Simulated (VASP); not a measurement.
Cm at 2 levels of theory: results, times and hardware

The system is a crystal of composition Cm. A run at the r²SCAN level (1 atom, 14×14×14 k mesh) finished in 15 min in VASP, with 1 MPI rank on an Intel Xeon.

Cell: 1 atom, space group Fm-3m, edges of 3.628 Å, angles of 60°, 33.76 Å³ per atom. Single points with populations, computed with VASP 6.6.1. Settings: spin-polarised. Hardware for each run: 1 MPI rank on an Intel Xeon.

Method  Basis             k mesh    Gap (eV)  Pressure (GPa)  Net moment (μB)  Wall time
PBE     PAW (Cm), 500 eV  6×6×6     none      −3.1            7.19             34 s
r²SCAN  PAW (Cm), 800 eV  14×14×14  none      −0.4            7.95             15 min

No ratio is drawn from the two times, since the runs differ in settings. The time of r²SCAN includes a first step with PBE, which took 4.0 min.

Each step of the r²SCAN run was launched with:
    mpirun -np 1 vasp_std > vasp.out

Times are wall-clock times, each measured once on a host shared with other jobs, which makes it rough. Some runs may not have reached the lowest state. Results belong to these settings; their convergence is not shown here.
